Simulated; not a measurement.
What PBE and PBE0 cost for C2H10InN

C2H10InN has 14 atoms, and is taken here with a charge of −1 and with spin multiplicity 2. A run at the PBE0-D4/def2-TZVPD level (257 basis functions) finished in 18 s, on 4 threads of an Arm Neoverse V1. Every run below took under five minutes.

Neighbour distances include: In–N 2.42 Å, C–N 1.47 Å, In–H 1.76 Å, N–H 1.03 Å. Single points, run with an electronic-structure code. Settings: def2-TZVPD (257 functions); unrestricted; no search from other starts; core potential. Each one ran with 4 threads of an Arm Neoverse V1.

Method   Energy (hartree)  Wall time  Notes
PBE-D4   −326.93460        16 s       started from an earlier run
B97M-V   −327.12033        91 s       started from an earlier run
PBE0-D4  −326.95115        18 s

No ratio to PBE-D4 is drawn for B97M-V or PBE0-D4, because of different settings or a start from an earlier run. The highest filled level lies above zero in at least one run, where the extra charge is then held only by the finite basis.

The PBE0-D4 run was launched with:
    dft run in.yaml --threads 4 --pin off --events-out ev --progress --plain --max-ram 4787MiB

Each time is the wall time of a single run on a host shared with other jobs, which makes it rough. The times of the program are those of a development build of December 2026. The results hold for the settings shown, and need not be converged.
